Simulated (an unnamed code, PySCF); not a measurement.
# What PBE and CCSD(T) cost for CH6BP

CH6BP (SMILES CBP) has 9 atoms, and is taken here as neutral and with spin multiplicity 1. A run at the CCSD(T)/def2-TZVPP level (188 basis functions) needed 20 s in the unnamed code, on 2 threads of an Intel Xeon Platinum 8375C (Ice Lake). Every run below took under a minute.

Neighbour distances include: B–P 1.88 Å, B–C 1.56 Å, P–H 1.41 Å, C–H 1.09 to 1.10 Å. Single points, computed with the unnamed code. Each one ran with 2 threads of an Intel Xeon Platinum 8375C (Ice Lake).

| Method | Basis | Energy (hartree) | Correlation energy (hartree) | HOMO–LUMO gap (eV) | Dipole (D) | Wall time | Notes |
| --- | --- | --- | --- | --- | --- | --- | --- |
| BLYP-D4 | def2-TZVPP (188 functions) | −407.90489 | – | 4.00 | – | 2.3 s |  |
| revPBE-D4 | def2-TZVPP (188 functions) | −407.87404 | – | 4.04 | – | 1.7 s |  |
| B97M-V | def2-TZVPP (188 functions) | −407.86929 | – | 4.57 | – | 6.5 s |  |
| r²SCAN-D4 | def2-TZVPP (188 functions) | −407.87006 | – | 4.52 | 0.95 | 3.4 s | also forces |
| HSE06-D4 | def2-TZVPP (188 functions) | −407.71335 | – | 5.22 | – | 2.4 s |  |
| PBE0-D4 | def2-TZVPP (188 functions) | −407.72568 | – | 5.99 | – | 2.2 s |  |
| ωB97X-V | def2-TZVPP (188 functions) | −407.86986 | – | 10.43 | – | 5.5 s |  |
| PBE-QIDH | def2-TZVPP (188 functions) | −407.62445 | – | – | – | 3.1 s | 7 frozen orbitals |
| MP2 | def2-QZVPP (364 functions) | −407.29311 | −0.46914 | – | – | 12 s | 7 frozen orbitals |
| RPA@PBE | def2-TZVPP (188 functions) | −407.58062 | −0.80489 | – | – | 2.9 s | 7 frozen orbitals |
| CCSD(T) | def2-TZVPP (188 functions) | −407.31798 | −0.50708 | – | – | 20 s | 7 frozen orbitals |

With matching settings and hardware, PBE-QIDH/def2-TZVPP took about 1.3 times as long as BLYP-D4/def2-TZVPP, RPA@PBE/def2-TZVPP about 1.3 times and CCSD(T)/def2-TZVPP about 8.5 times. No ratio to BLYP-D4/def2-TZVPP is drawn for r²SCAN-D4/def2-TZVPP or MP2/def2-QZVPP, since the runs differ in settings.

Another geometry was used too. Neighbour distances include: B–P 1.87 Å, B–C 1.57 Å, P–H 1.38 Å, C–H 1.09 Å. TDDFT calculations with polarisability, run with PySCF 2.14.0 (with in-house routines). Settings: density fitting. Hardware for each run: 1 thread of an Arm Neoverse V1.

| Method | Basis | Lowest singlet excitation (eV) | HOMO–LUMO gap (eV) | Notes |
| --- | --- | --- | --- | --- |
| PBE | IGLO-II (115 functions) | 4.78 | 4.07 | 3 singlets and 5 triplets |
| PBE0 | def2-SVPD (112 functions) | 5.01 | 6.09 | 6 singlets and 2 triplets |

The CCSD(T)/def2-TZVPP run was launched with `dft run in.yaml --threads 2 --pin off --events-out ev --progress --plain --max-ram 4352MiB`.

Times are wall-clock times, each measured once on a shared host, where other jobs can slow it. The times of the unnamed code are those of a development build of December 2026. Unless noted, its times include a search for a lower state from other starts. The results hold for the settings shown, and need not be converged.
